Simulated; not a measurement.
# CH3AlOSn at 4 levels of theory: results, times and hardware

CH3AlOSn has 7 atoms, and is taken here as neutral and with spin multiplicity 1. A run at the CCSD(T)/def2-SVP level (87 basis functions) needed 8.7 s, on 1 thread of an Arm Neoverse V1.

Neighbour distances include: Al–Sn 2.85 Å, Sn–O 2.04 Å, Sn–C 2.25 Å, Al–O 1.74 Å. Single points, computed with an electronic-structure code. Settings: core potential. Hardware for each run: 1 thread of an Arm Neoverse V1.
- PBE0 (def2-TZVPD, 203 functions; also forces): 15 s; energy −571.73790 hartree, HOMO–LUMO gap 3.79 eV, dipole 2.17 D
- MP2 (def2-TZVPP, 196 functions; 11 frozen orbitals): 8.1 s; energy −570.64776 hartree, correlation energy −0.79693 hartree
- CCSD(T) (def2-SVP, 87 functions; 11 frozen orbitals): 8.7 s; energy −570.14147 hartree, correlation energy −0.52787 hartree

No ratio to PBE0/def2-TZVPD is drawn for MP2/def2-TZVPP or CCSD(T)/def2-SVP, since the runs differ in settings.

Another geometry was used too. Neighbour distances include: Al–Sn 2.90 Å, Sn–O 2.12 Å, Sn–C 2.28 Å, Al–O 1.69 Å. Single point, computed with an electronic-structure code. Settings: def2-SVP (87 functions); no search from other starts; core potential. r²SCAN-D4 took 3.3 s on 1 thread of an Arm Neoverse V1. Result: energy −571.72926 hartree.

The CCSD(T)/def2-SVP run was launched with `dft run input.yaml --threads 1 --pin off --max-ram 2610MiB --events-out events.jsonl --progress --plain --runs-dir runs`.

Each time is the wall time of a single run on a shared host, where other jobs can slow it. The program was a development build of December 2026, and later builds may differ in speed. Unless noted, its times include a search for a lower state from other starts. The results hold for the settings shown, and need not be converged.
